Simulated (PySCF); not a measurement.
# How long does CCSD(T) take for SnH4?

SnH4 has 5 atoms, and is taken here as neutral and with spin multiplicity 1. A run at the CCSD(T)/def2-TZVPP level (106 basis functions) finished in 62 s in PySCF, on 1 thread of an Intel Xeon Platinum 8259CL (Cascade Lake). Every run below took under five minutes.

Neighbour distances: Sn–H 1.70 to 1.89 Å. The geometry comes from a search for a transition state. Single points, computed with PySCF 2.14.0. Settings: def2-TZVPP (106 functions); density fitting; core potential. Each run used 1 thread of an Intel Xeon Platinum 8259CL (Cascade Lake).

| Method | Energy (hartree) | Correlation energy (hartree) | HOMO–LUMO gap (eV) | Dipole (D) | Wall time | Notes |
| --- | --- | --- | --- | --- | --- | --- |
| PBE-D4 | −216.58244 | – | 3.33 | 0.53 | 9.6 s |  |
| SVWN5 | −216.22143 | – | 3.41 | 0.35 | 6.3 s |  |
| r²SCAN-D4 | −216.66905 | – | 3.64 | 0.50 | 15 s |  |
| B3LYP-D4 | −216.67424 | – | 4.54 | 0.63 | 6.0 s |  |
| PBE0-D4 | −216.58975 | – | 4.95 | 0.55 | 6.6 s |  |
| ωB97M-V | −216.51591 | – | 8.74 | 0.57 | 38 s |  |
| B2PLYP | −216.36838 | – | – | – | 6.3 s | 4 frozen orbitals |
| MP2 | −215.91445 | −0.37789 | – | – | 2.5 s | 4 frozen orbitals |
| CCSD(T) | −215.93993 | −0.40337 | – | – | 62 s | 4 frozen orbitals |

With matching settings and hardware, ωB97M-V took about 3.9 times as long as PBE-D4, B2PLYP about 0.66 times and CCSD(T) about 6.5 times. A ratio under one can come from fewer iterations or a quieter host. No ratio to PBE-D4 is drawn for MP2, because of a very short run. MP2 gives 94 % of the correlation energy of CCSD(T).

The CCSD(T) run was launched with `python input.py`.

Times are wall-clock times, each measured once on a host shared with other jobs, which makes it rough. The results hold for the settings shown, and need not be converged.
